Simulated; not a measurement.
# Timings for C3H10NNbO3: LDA, CCSD(T) and more

C3H10NNbO3 (SMILES C[O][Nb](=[NH])([O]C)[O]C) has 18 atoms, and is taken here as neutral and with spin multiplicity 1. A run at the CCSD(T)/def2-TZVPP level (413 basis functions) finished in 30 s, on one NVIDIA H100 GPU and 4 threads of an AMD EPYC 7R13 (Zen 3).

Neighbour distances include: Nb–O 1.89 Å, Nb–N 1.76 Å, C–O 1.40 Å, N–H 1.01 Å. Single points, run with an electronic-structure code. Settings: core potential. Hardware for each run: one NVIDIA H100 GPU and 4 threads of an AMD EPYC 7R13 (Zen 3).

| Method | Basis | Energy (hartree) | Correlation energy (hartree) | HOMO–LUMO gap (eV) | Dipole (D) | Wall time | Notes |
| --- | --- | --- | --- | --- | --- | --- | --- |
| LDA | def2-TZVPP (413 functions) | −454.79851 | – | 5.47 | – | 3.4 s |  |
| revPBE-D4 | def2-TZVPP (413 functions) | −458.05017 | – | 5.49 | – | 6.5 s |  |
| B97M-V | def2-TZVPP (413 functions) | −458.01376 | – | 5.97 | – | 7.5 s |  |
| r²SCAN-D4 | def2-TZVPP (413 functions) | −457.90784 | – | 5.91 | 1.14 | 5.5 s | also forces |
| CAM-B3LYP-D4 | def2-TZVPP (413 functions) | −457.88503 | – | 9.91 | – | 6.5 s |  |
| HSE06-D4 | def2-TZVPP (413 functions) | −457.60086 | – | 6.92 | – | 9.0 s |  |
| PBE0-D4 | def2-TZVPP (413 functions) | −457.62244 | – | 7.70 | – | 3.7 s |  |
| B2PLYP | def2-TZVPP (413 functions) | −457.70337 | – | – | – | 4.6 s | 7 frozen orbitals |
| MP2 | def2-QZVPP (780 functions) | −457.24478 | −2.07639 | – | – | 6.0 s | 7 frozen orbitals |
| RPA@PBE | def2-TZVPP (413 functions) | −457.98469 | −2.96123 | – | – | 8.5 s | 7 frozen orbitals |
| CCSD(T) | def2-TZVPP (413 functions) | −457.16783 | −2.02300 | – | – | 30 s | 7 frozen orbitals |

No ratio to LDA/def2-TZVPP is drawn for the higher levels, because of different settings or a GPU on a shared host.

The CCSD(T)/def2-TZVPP run was launched with `dft run in.yaml --threads 4 --pin off --events-out ev --progress --plain --max-ram 66560MiB --backend cuda --devices 0, --max-vram 37GiB`.

Times are wall-clock times, each measured once on a host shared with other jobs, which makes it rough. Other jobs may have used the GPU too. The times of the program are those of a development build of December 2026. Unless noted, its times include a search for a lower state from other starts. The results hold for the settings shown, and need not be converged.
